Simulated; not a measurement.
What HF and r²SCAN cost for GeSi2H5F2

GeSi2H5F2 (SMILES F[SiH+][GeH]([F])[SiH3]) has 10 atoms, and is taken here with a charge of +1 and with spin multiplicity 1. A run at the r²SCAN-D4/def2-SVP level (121 basis functions) needed 2.4 s, on 2 threads of an Arm Neoverse V2.

Neighbour distances include: Ge–Si 2.49 to 2.53 Å, Ge–F 1.77 Å, Si–F 1.60 Å, Ge–H 1.56 Å. Single points, run with an electronic-structure code. Hardware for each run: 2 threads of an Arm Neoverse V2.

Method     Basis                     Energy (hartree)  HOMO–LUMO gap (eV)  Wall time  Notes
r²SCAN-D4  def2-SVP (121 functions)  −2857.67792       3.11                2.4 s      no search from other starts
HF         STO-3G (51 functions)     −2821.77478       –                   0.28 s

No cost ratio is given, since the runs differ in settings.

The r²SCAN-D4/def2-SVP run was launched with:
    dft run input.yaml --threads 2 --pin off --max-ram 4350MiB --events-out events.jsonl --progress --plain --runs-dir runs

Times are wall-clock times, each measured once on a shared host, where other jobs can slow it. The program was a development build of December 2026, and later builds may differ in speed. Unless noted, its times include a search for a lower state from other starts. The results hold for the settings shown, and need not be converged.
